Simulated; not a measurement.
# The cost of calculations on Na2Pb3

Na2Pb3 has 5 atoms, and is taken here with a charge of +1 and with spin multiplicity 2. A run at the CCSD(T)/def2-SVP level (108 basis functions) needed 82 s, on 4 threads of an Arm Neoverse V2, building on an earlier run. Every run below took under five minutes.

Neighbour distances: Pb–Pb 2.95 to 3.14 Å, Na–Pb 3.19 to 3.63 Å. Single points, computed with an electronic-structure code. Settings: unrestricted; no search from other starts; core potential; started from an earlier run. Each run used 4 threads of an Arm Neoverse V2.

| Method | Basis | Energy (hartree) | Correlation energy (hartree) | Wall time | Notes |
| --- | --- | --- | --- | --- | --- |
| BLYP-D4 | def2-TZVP (214 functions) | −903.10108 | – | 10 s |  |
| PBE-D4 | def2-TZVP (214 functions) | −903.03295 | – | 9.0 s | also forces |
| r²SCAN-D4 | def2-TZVP (214 functions) | −903.36801 | – | 20 s |  |
| CAM-B3LYP-D4 | def2-TZVP (214 functions) | −903.02314 | – | 63 s |  |
| PBE0-D4 | def2-TZVP (214 functions) | −902.96078 | – | 18 s |  |
| r²SCAN0-D4 | def2-TZVP (214 functions) | −903.17725 | – | 39 s |  |
| MP2 | def2-TZVP (214 functions) | −900.70156 | −1.54019 | 20 s | 14 frozen orbitals |
| CCSD(T) | def2-SVP (108 functions) | −899.36913 | −0.33722 | 82 s | 14 frozen orbitals |

No ratio to PBE-D4/def2-TZVP is drawn for the higher levels, since the runs differ in settings. ⟨S²⟩ of the unrestricted determinant reaches 1.09, against 0.75 for a pure spin state.

The CCSD(T)/def2-SVP run was launched with `dft run in.yaml --threads 4 --pin off --events-out ev --progress --plain --max-ram 4787MiB`.

Each time is the wall time of a single run on a host shared with other jobs, which makes it rough. The program was a development build of December 2026, and later builds may differ in speed. Results belong to these settings; their convergence is not shown here.
